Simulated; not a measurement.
# The cost of calculations on SiNH2Cl

SiNH2Cl (SMILES Cl.N#[SiH]) has 5 atoms, and is taken here as neutral and with spin multiplicity 1. A run at the r²SCAN-D4/def2-SVP level (60 basis functions) took 0.86 s, on 2 threads of an Arm Neoverse V2. Every run below took under ten seconds.

Neighbour distances: Si–N 1.56 Å, Cl–H 1.32 Å, Si–H 1.44 Å. No bond of normal length joins HCl and SiNH, which come within 1.64 Å. Single points, run with an electronic-structure code. Each one ran with 2 threads of an Arm Neoverse V2.
- r²SCAN-D4 (def2-SVP, 60 functions; no search from other starts): 0.86 s; energy −805.15470 hartree
- HF (STO-3G, 25 functions): 0.08 s; energy −794.88339 hartree

No ratio is drawn from the two times, since the runs differ in settings.

The r²SCAN-D4/def2-SVP run was launched with `dft run input.yaml --threads 2 --pin off --max-ram 4350MiB --events-out events.jsonl --progress --plain --runs-dir runs`.

Each time is the wall time of a single run on a shared host, where other jobs can slow it. The times of the program are those of a development build of December 2026. Unless noted, its times include a search for a lower state from other starts. Results belong to these settings; their convergence is not shown here.
